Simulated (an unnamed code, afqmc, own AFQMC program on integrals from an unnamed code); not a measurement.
How long does CCSD(T) take for SiH5O?

SiH5O has 7 atoms, and is taken here as neutral and with spin multiplicity 2. A run at the CCSD(T)/def2-QZVPP level (277 basis functions) needed 17 s in the unnamed code, on one NVIDIA H100 GPU and 1 thread of an AMD EPYC 7R13 (Zen 3).

Neighbour distances: Si–H 1.49 to 1.63 Å, O–H 0.96 to 1.10 Å. The geometry need not be a minimum. Single points, run with the unnamed code.

Method          Basis                       Energy (hartree)  Correlation energy (hartree)  Wall time  Hardware                                            Notes
PBE             cc-pVDZ (57 functions)      −367.38063        –                             1.0 s      1 thread, AMD EPYC 7R13 (Zen 3)                     unrestricted
r²SCAN          cc-pVDZ (57 functions)      −367.55501        –                             2.2 s      1 thread, AMD EPYC 7R13 (Zen 3)                     unrestricted
HF              cc-pVDZ (57 functions)      −366.60330        –                             0.36 s     1 thread, AMD EPYC 7R13 (Zen 3)                     unrestricted
B3LYP           cc-pVDZ (57 functions)      −367.64586        –                             1.3 s      1 thread, AMD EPYC 7R13 (Zen 3)                     unrestricted
PBE0            cc-pVDZ (57 functions)      −367.41304        –                             1.4 s      1 thread, AMD EPYC 7R13 (Zen 3)                     unrestricted
ωB97M-V         cc-pVDZ (57 functions)      −367.54755        –                             4.9 s      1 thread, AMD EPYC 7R13 (Zen 3)                     unrestricted
PBE-QIDH        cc-pVDZ (57 functions)      −367.28627        –                             1.6 s      1 thread, AMD EPYC 7R13 (Zen 3)                     6 frozen orbitals; unrestricted
RPA@PBE         cc-pVDZ (57 functions)      −367.12338        −0.54559                      1.4 s      1 thread, AMD EPYC 7R13 (Zen 3)                     6 frozen orbitals; unrestricted
SC-NEVPT2(3,3)  cc-pVDZ (57 functions)      −366.91176        –                             1.1 s      1 thread, AMD EPYC 7R13 (Zen 3)                     frozen core; restricted open-shell
CCSD(T)         cc-pVDZ (57 functions)      −366.95524        −0.35194                      3.0 s      1 thread, AMD EPYC 7R13 (Zen 3)                     6 frozen orbitals; unrestricted
CCSD(T)         def2-QZVPP (277 functions)  −367.12845        −0.46498                      17 s       1 × NVIDIA H100 + 1 thread, AMD EPYC 7R13 (Zen 3)   6 frozen orbitals; unrestricted
CCSDT(Q)        cc-pVDZ (57 functions)      −366.95688        −0.35358                      6.0 s      1 × NVIDIA H100 + 2 threads, AMD EPYC 7R13 (Zen 3)  6 frozen orbitals; unrestricted

No ratio to PBE/cc-pVDZ is drawn for the higher levels, because of different hardware or settings or searches for a lower state. CCSDT(Q)/cc-pVDZ lies 1.64 millihartree below CCSD(T)/cc-pVDZ.

The geometry is the same as above. Single point, run with afqmc (an in-house AFQMC program). Settings: cc-pVDZ (57 functions); unrestricted; 15 correlated electrons; integrals made beforehand. AFQMC/CISD (phaseless, with the CISD trial state; statistical error 0.14 millihartree) result: energy −366.95648 hartree.

The CCSD(T)/def2-QZVPP run was launched with:
    dft run in.yaml --threads 1 --pin off --events-out ev --progress --plain --max-ram 16896MiB --backend cuda --devices 0, --max-vram 18GiB

Times are wall-clock times, each measured once on a shared host, where other jobs can slow it. Other jobs may have used the GPU too. The unnamed code was a development build of December 2026, and later builds may differ in speed. Unless noted, its times include a search for a lower state from other starts. Results belong to these settings; their convergence is not shown here.
